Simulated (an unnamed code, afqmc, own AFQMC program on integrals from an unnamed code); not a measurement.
# How long does AFQMC/CISD take for AlH3Br?

AlH3Br has 5 atoms, and is taken here as neutral and with spin multiplicity 2. A run at the AFQMC/CISD/cc-pVTZ level (119 basis functions) took 41 s in afqmc, on one NVIDIA H100 GPU and 2 threads of an AMD EPYC 7R13 (Zen 3), building on an earlier run.

Neighbour distances: Al–H 1.59 Å. No bond of normal length joins AlH3 and Br, which come within 2.00 Å. The geometry need not be a minimum. Single points, computed with the unnamed code.

| Method | Basis | Energy (hartree) | Correlation energy (hartree) | Dipole (D) | Hardware | Notes |
| --- | --- | --- | --- | --- | --- | --- |
| BLYP | cc-pVDZ (60 functions) | −2818.30726 | – | – | 1 thread, Arm Neoverse V2 | unrestricted |
| PBE | cc-pVDZ (60 functions) | −2817.74994 | – | – | 1 thread, Arm Neoverse V2 | unrestricted |
| r²SCAN | cc-pVDZ (60 functions) | −2818.23852 | – | 2.84 | 1 thread, Arm Neoverse V2 | unrestricted; also forces |
| HF | cc-pVDZ (60 functions) | −2815.99200 | – | – | 1 thread, Arm Neoverse V2 | unrestricted |
| B3LYP | cc-pVDZ (60 functions) | −2818.34333 | – | – | 1 thread, Arm Neoverse V2 | unrestricted |
| ωB97M-V | cc-pVDZ (60 functions) | −2818.10701 | – | 2.27 | 1 thread, Arm Neoverse V2 | unrestricted; also forces |
| ωB97X-V | cc-pVDZ (60 functions) | −2818.00509 | – | – | 1 thread, Arm Neoverse V2 | unrestricted |
| B2PLYP | cc-pVDZ (60 functions) | −2817.72436 | – | – | 1 thread, Arm Neoverse V2 | 19 frozen orbitals; unrestricted |
| MP2 | cc-pVDZ (60 functions) | −2816.17153 | −0.17953 | – | 1 thread, Arm Neoverse V2 | 19 frozen orbitals; unrestricted; also forces |
| RPA@PBE | cc-pVDZ (60 functions) | −2816.32928 | −0.36557 | – | 1 thread, Arm Neoverse V2 | 19 frozen orbitals; unrestricted |
| MRCISD+Q(3,3) | cc-pVDZ (60 functions) | −2816.21179 | – | – | 1 thread, Arm Neoverse V2 | frozen core; restricted open-shell |
| CCSD(T) | cc-pVDZ (60 functions) | −2816.21151 | −0.21951 | – | 1 thread, Arm Neoverse V2 | 19 frozen orbitals; unrestricted; also forces |
| CCSD(T) | def2-QZVPP (249 functions) | −2816.40301 | −0.31371 | – | 1 × NVIDIA H100 + 1 thread, AMD EPYC 7R13 (Zen 3) | 19 frozen orbitals; unrestricted |
| CCSDT(Q) | cc-pVDZ (60 functions) | −2816.21244 | −0.22044 | – | 1 thread, Arm Neoverse V2 | 19 frozen orbitals; unrestricted |

No ratio to PBE/cc-pVDZ is drawn for the higher levels, because of different hardware or settings or searches for a lower state. CCSDT(Q)/cc-pVDZ lies 0.93 millihartree below CCSD(T)/cc-pVDZ.

The geometry is the same as above. Single point, computed with afqmc (an in-house AFQMC program). Settings: cc-pVTZ (119 functions); unrestricted; 13 correlated electrons; integrals made beforehand. AFQMC/CISD (phaseless, with the CISD trial state; statistical error 0.17 millihartree; time includes a release of the constraint) took 41 s on one NVIDIA H100 GPU and 2 threads of an AMD EPYC 7R13 (Zen 3). Result: energy −2816.37286 hartree.

The AFQMC/CISD/cc-pVTZ run was launched with `afqmc ham --method phaseless --trial cisd --walkers 900 --populations 20 --least-time 60 --time-step 0.005 --steps-per-block 50 --equilibration-blocks 28 --max-blocks 4000 --target-error 0.00021 --factor-cut 1e-05 --start spin_pure --seed 9290 --release-times 0.24,0.51,0.99,1.62,2.4 --release-step 0.03 --release-every 3 --taylor-order 6`.

Each time is the wall time of a single run on a shared host, where other jobs can slow it. Other jobs may have used the GPU too. Results belong to these settings; their convergence is not shown here.
